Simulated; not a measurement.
# What HF and r²SCAN cost for C4H10Si2

C4H10Si2 (SMILES CC#CC([SiH3])[SiH3]) has 16 atoms, and is taken here as neutral and with spin multiplicity 1. A run at the r²SCAN-D4/def2-SVP level (142 basis functions) took 1.6 s, on 4 threads of an Arm Neoverse V1. Every run below took under ten seconds.

Neighbour distances: Si–C 1.91 Å, C–C 1.20 to 1.45 Å, Si–H 1.46 to 1.47 Å, C–H 1.09 to 1.10 Å. Single points, computed with an electronic-structure code. Hardware for each run: 4 threads of an Arm Neoverse V1.

| Method | Basis | Energy (hartree) | Wall time | Notes |
| --- | --- | --- | --- | --- |
| r²SCAN-D4 | def2-SVP (142 functions) | −736.90641 | 1.6 s | no search from other starts |
| HF | STO-3G (48 functions) | −726.59860 | 0.18 s |  |

No cost ratio is given, since the runs differ in settings.

The r²SCAN-D4/def2-SVP run was launched with `dft run input.yaml --threads 4 --pin off --max-ram 7830MiB --events-out events.jsonl --progress --plain --runs-dir runs`.

Times are wall-clock times, each measured once on a host shared with other jobs, which makes it rough. The times of the program are those of a development build of December 2026. Unless noted, its times include a search for a lower state from other starts. The results hold for the settings shown, and need not be converged.
